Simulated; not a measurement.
# Timings for Si3H6Cl2: PBE, CCSD(T) and more

Si3H6Cl2 has 11 atoms, and is taken here as neutral and with spin multiplicity 1. A run at the CCSD(T)/def2-TZVPP level (294 basis functions) finished in 2.6 s, on one NVIDIA H100 GPU and 4 threads of an AMD EPYC 7R13 (Zen 3).

Neighbour distances: Si–Cl 2.06 Å, Si–Si 2.34 Å, Si–H 1.49 Å. The geometry need not be a minimum. Single points, run with an electronic-structure code.

| Method | Basis | Energy (hartree) | Correlation energy (hartree) | HOMO–LUMO gap (eV) | Wall time | Hardware | Notes |
| --- | --- | --- | --- | --- | --- | --- | --- |
| LDA | def2-TZVPP (294 functions) | −1786.13733 | – | – | 1.4 s | 4 threads, AMD EPYC 7R13 (Zen 3) |  |
| PBE-D4 | def2-TZVPP (294 functions) | −1791.81571 | – | – | 2.1 s | 4 threads, AMD EPYC 7R13 (Zen 3) |  |
| B97M-V | def2-TZVPP (294 functions) | −1792.18273 | – | – | 8.5 s | 4 threads, AMD EPYC 7R13 (Zen 3) |  |
| r²SCAN-D4 | def2-TZVPP (294 functions) | −1792.50191 | – | – | 4.1 s | 4 threads, AMD EPYC 7R13 (Zen 3) |  |
| B3LYP-D4 | def2-TZVPP (294 functions) | −1792.75574 | – | – | 3.5 s | 4 threads, AMD EPYC 7R13 (Zen 3) |  |
| PBE0-D4 | def2-TZVPP (294 functions) | −1791.98006 | – | 6.77 | 4.2 s | 4 threads, AMD EPYC 7R13 (Zen 3) |  |
| ωB97M-V | def2-TZVPP (294 functions) | −1792.51467 | – | – | 9.0 s | 4 threads, AMD EPYC 7R13 (Zen 3) |  |
| B2PLYP | def2-TZVPP (294 functions) | −1792.00900 | – | – | 6.0 s | 4 threads, AMD EPYC 7R13 (Zen 3) | 25 frozen orbitals |
| MP2 | def2-QZVPP (530 functions) | −1790.31819 | −0.81643 | – | 2.3 s | 1 × NVIDIA H100 + 4 threads, AMD EPYC 7R13 (Zen 3) | 25 frozen orbitals |
| RPA@PBE | def2-TZVPP (294 functions) | −1790.72548 | −1.35215 | – | 4.7 s | 4 threads, AMD EPYC 7R13 (Zen 3) | 25 frozen orbitals |
| CCSD(T) | def2-TZVPP (294 functions) | −1790.31577 | −0.86614 | – | 2.6 s | 1 × NVIDIA H100 + 4 threads, AMD EPYC 7R13 (Zen 3) | 25 frozen orbitals |

With matching settings and hardware, ωB97M-V/def2-TZVPP took about 4.3 times as long as PBE-D4/def2-TZVPP, B2PLYP/def2-TZVPP about 2.8 times and RPA@PBE/def2-TZVPP about 2.2 times. No ratio to PBE-D4/def2-TZVPP is drawn for MP2/def2-QZVPP or CCSD(T)/def2-TZVPP, since the runs differ in hardware or settings.

Neighbour distances at the start: Si–Cl 2.06 to 2.07 Å, Si–Si 2.34 Å, Si–H 1.49 Å. Geometry optimisation, computed with an electronic-structure code. Settings: def2-TZVP (221 functions). PBE0-D4 took 3.1 s on one NVIDIA H100 GPU and 4 threads of an AMD EPYC 7R13 (Zen 3). Result: energy −1791.97894 hartree, dipole 1.54 D.

The CCSD(T)/def2-TZVPP run was launched with `dft run in.yaml --threads 4 --pin off --events-out ev --progress --plain --max-ram 41984MiB --backend cuda --devices 0, --max-vram 37GiB`.

Times are wall-clock times, each measured once on a shared host, where other jobs can slow it. Other jobs may have used the GPU too. The program was a development build of December 2026, and later builds may differ in speed. Unless noted, its times include a search for a lower state from other starts. Results belong to these settings; their convergence is not shown here.
